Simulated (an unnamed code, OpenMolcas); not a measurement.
# C6H12 at 2 levels of theory: results, times and hardware

C6H12 (SMILES CC=C(C)CC) has 18 atoms, and is taken here as neutral and with spin multiplicity 3, which need not be its ground state. A run at the B3LYP-D4/def2-TZVP level (258 basis functions) needed 16 s in the unnamed code, on 4 threads of an Intel Xeon at 2.5 GHz (Skylake/Cascade Lake).

Neighbour distances: C–C 1.33 to 1.53 Å, C–H 1.09 Å. Single point with forces, run with the unnamed code. Settings: def2-TZVP (258 functions); unrestricted. B3LYP-D4 took 16 s on 4 threads of an Intel Xeon at 2.5 GHz (Skylake/Cascade Lake). Result: energy −235.80921 hartree, dipole 0.09 D.

Another geometry was used too. Neighbour distances: C–C 1.33 to 1.53 Å, C–H 1.08 to 1.09 Å. Single point, computed with OpenMolcas 26.06. Settings: 6-31G (78 functions); unrestricted; Cholesky decomposition; MN15-L. Result: energy −235.35071 hartree, dipole 0.14 D.

The B3LYP-D4/def2-TZVP run was launched with `dft run input.yaml --threads 4 --pin off --max-ram 11264MiB --backend cpu --events-out ev --progress --plain --runs-dir out`.

Times are wall-clock times, each measured once on a shared host, where other jobs can slow it. The unnamed code was a development build of December 2026, and later builds may differ in speed. Unless noted, its times include a search for a lower state from other starts. Results belong to these settings; their convergence is not shown here.
